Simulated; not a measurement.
# What HF and r²SCAN cost for C6H9ClSi

C6H9ClSi (SMILES C=CC1C=C([SiH2]Cl)C1) has 17 atoms, and is taken here as neutral and with spin multiplicity 1. A run at the r²SCAN-D4/def2-SVP level (165 basis functions) took 3.6 s, on 4 threads of an Arm Neoverse V1.

Neighbour distances include: Si–Cl 2.02 Å, Si–C 1.87 Å, C–C 1.32 to 1.56 Å, Si–H 1.46 Å. Single points, computed with an electronic-structure code. Each one ran with 4 threads of an Arm Neoverse V1.

| Method | Basis | Energy (hartree) | Wall time | Notes |
| --- | --- | --- | --- | --- |
| r²SCAN-D4 | def2-SVP (165 functions) | −983.11157 | 3.6 s | no search from other starts |
| HF | STO-3G (57 functions) | −969.82499 | 0.60 s |  |

No ratio is drawn from the two times, since the runs differ in settings.

The r²SCAN-D4/def2-SVP run was launched with `dft run input.yaml --threads 4 --pin off --max-ram 7830MiB --events-out events.jsonl --progress --plain --runs-dir runs`.

Each time is the wall time of a single run on a shared host, where other jobs can slow it. The program was a development build of December 2026, and later builds may differ in speed. Unless noted, its times include a search for a lower state from other starts. Results belong to these settings; their convergence is not shown here.
